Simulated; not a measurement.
# The cost of calculations on H2SeS

H2SeS (SMILES S[SeH]) has 4 atoms, and is taken here as neutral and with spin multiplicity 3, which need not be its ground state. A run at the CCSD(T)/def2-TZVPP level (118 basis functions) took 29 s, on 1 thread of an Intel Xeon 6975P-C (Granite Rapids). Every run below took under a minute.

Neighbour distances: Se–S 2.66 Å, Se–H 1.47 Å, S–H 1.35 Å. Single points, computed with an electronic-structure code. Settings: unrestricted. Each one ran with 1 thread of an Intel Xeon 6975P-C (Granite Rapids).

| Method | Basis | Energy (hartree) | Correlation energy (hartree) | Dipole (D) | Wall time | Notes |
| --- | --- | --- | --- | --- | --- | --- |
| PBE0 | def2-TZVPD (121 functions) | −2800.46925 | – | 0.56 | 5.7 s | also forces |
| CCSD(T) | def2-TZVPP (118 functions) | −2798.97391 | −0.48234 | – | 29 s | 14 frozen orbitals |

No ratio is drawn from the two times, since the runs differ in settings.

The CCSD(T)/def2-TZVPP run was launched with `dft run input.yaml --threads 1 --pin off --max-ram 2610MiB --events-out events.jsonl --progress --plain --runs-dir runs`.

Times are wall-clock times, each measured once on a shared host, where other jobs can slow it. The times of the program are those of a development build of December 2026. Unless noted, its times include a search for a lower state from other starts. Results belong to these settings; their convergence is not shown here.
